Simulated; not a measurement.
# C2H5LiO at 6 levels of theory: results, times and hardware

C2H5LiO has 9 atoms, and is taken here as neutral and with spin multiplicity 1. A run at the CCSD(T)/def2-TZVPP level (182 basis functions) took 45 s, on 2 threads of an Arm Neoverse V2. Every run below took under a minute.

Neighbour distances include: C–O 1.49 Å, C–C 1.49 Å, Li–O 1.75 Å, Li–C 1.99 to 2.15 Å. Single points, run with an electronic-structure code. Settings: def2-TZVPP (182 functions). Each one ran with 2 threads of an Arm Neoverse V2.

| Method | Energy (hartree) | Correlation energy (hartree) | HOMO–LUMO gap (eV) | Wall time | Notes |
| --- | --- | --- | --- | --- | --- |
| PBE-D4 | −161.76004 | – | – | 1.8 s |  |
| r²SCAN-D4 | −161.87615 | – | – | 3.8 s |  |
| B3LYP-D4 | −161.99003 | – | – | 2.5 s |  |
| PBE0-D4 | −161.77212 | – | 3.07 | 2.3 s |  |
| ωB97M-V | −161.88969 | – | – | 8.5 s |  |
| CCSD(T) | −161.64470 | −0.69953 | – | 45 s | 3 frozen orbitals |

At the same numerical settings on the same kind of machine, r²SCAN-D4 took about 2.1 times as long as PBE-D4, ωB97M-V about 4.7 times and CCSD(T) about 25 times.

The CCSD(T) run was launched with `dft run in.yaml --threads 2 --pin off --events-out ev --progress --plain --max-ram 4352MiB`.

Times are wall-clock times, each measured once on a shared host, where other jobs can slow it. The times of the program are those of a development build of December 2026. Unless noted, its times include a search for a lower state from other starts. Results belong to these settings; their convergence is not shown here.
